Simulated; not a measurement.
BSiH5O4: results and run times by method

BSiH5O4 has 11 atoms, and is taken here with a charge of +1 and with spin multiplicity 2. A run at the CAM-B3LYP/cc-pVDZ level (113 basis functions) took 7.5 s, on 4 threads of an Arm Neoverse V1. Every run below took under ten seconds.

Neighbour distances: Si–O 1.62 to 1.64 Å, B–O 1.35 Å, O–H 0.96 Å, B–H 1.20 to 1.21 Å. Single points with forces, computed with an electronic-structure code. Settings: cc-pVDZ (113 functions); unrestricted. Each one ran with 4 threads of an Arm Neoverse V1.

Method     Energy (hartree)  Wall time  Notes
RPBE       −618.03048        6.0 s
CAM-B3LYP  −618.69494        7.5 s      scalar-relativistic

No ratio is drawn from the two times, since the runs differ in settings.

The CAM-B3LYP run was launched with:
    dft run in.yaml --threads 4 --pin off --events-out ev --progress --plain --max-ram 10444MiB

Times are wall-clock times, each measured once on a shared host, where other jobs can slow it. The program was a development build of December 2026, and later builds may differ in speed. Unless noted, its times include a search for a lower state from other starts. The results hold for the settings shown, and need not be converged.
